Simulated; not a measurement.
# Timings for Si2N3H9: PBE, B3LYP and more

Si2N3H9 has 14 atoms, and is taken here as neutral and with spin multiplicity 1. A geometry optimisation at the B3LYP-D4/6-31G level (71 basis functions) took 65 s, on 1 thread of an Arm Neoverse V2. Every run below took under five minutes.

Neighbour distances at the start: Si–Si 2.22 Å, Si–N 1.82 Å, Si–H 1.46 Å, N–H 1.06 Å. Geometry optimisations, computed with an electronic-structure code.
- PBE (STO-3G, 42 functions): 81 s on 1 thread of an Arm Neoverse V1; energy −739.25506 hartree, dipole 1.51 D
- B3LYP-D4 (6-31G, 71 functions): 65 s on 1 thread of an Arm Neoverse V2; energy −748.64294 hartree, dipole 1.63 D
- PBE0-D4 (6-31G, 71 functions): 67 s on 1 thread of an Arm Neoverse V1; energy −748.15421 hartree, dipole 1.60 D

No ratio to PBE/STO-3G is drawn for B3LYP-D4/6-31G or PBE0-D4/6-31G, since the runs differ in hardware or settings.

The B3LYP-D4/6-31G run was launched with `dft run input.yaml --threads 1 --pin off --max-ram 2048MiB --backend cpu --events-out ev --progress --plain --runs-dir out`.

Times are wall-clock times, each measured once on a shared host, where other jobs can slow it. The times of the program are those of a development build of December 2026. Unless noted, its times include a search for a lower state from other starts. Results belong to these settings; their convergence is not shown here.
